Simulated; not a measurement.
# Sn8Se8: results and run times by method

The system is a slab of composition Sn8Se8. A run at the HSE06 level (16 atoms, 4×2×1 k mesh) took 6.9 min, on 8 threads of an Arm Neoverse V1. Every run below took under ten minutes.

Cell: 16 atoms, edges of 4.356, 11.481 and 22.388 Å, angles of 90°. Single point, run with an electronic-structure code. Settings: plane waves to 420 eV with PAW (an earlier set); a 4×2×1 k mesh; no spin polarisation. HSE06 took 6.9 min on 8 threads of an Arm Neoverse V1. Result: gap 1.49 eV.

Another structure of this composition, at the start: 16 atoms, edges of 4.356, 11.481 and 22.236 Å, angles of 90°. Relaxation of the atoms, run with an electronic-structure code. Settings: plane waves to 420 eV with PAW (an earlier set); a 6×2×1 k mesh; no spin polarisation. PBEsol took 2.8 min on 8 threads of an Arm Neoverse V1. Result: gap 0.94 eV.

The HSE06 run was launched with `dft run input.yaml --threads 8 --pin off --max-ram 18432MiB --backend cpu --events-out ev --progress --plain --runs-dir out`.

Times are wall-clock times, each measured once on a host shared with other jobs, which makes it rough. The program was a development build of December 2026, and later builds may differ in speed. Gaps lie between the cell's highest filled and lowest empty level on the k mesh. The results hold for the settings shown, and need not be converged.
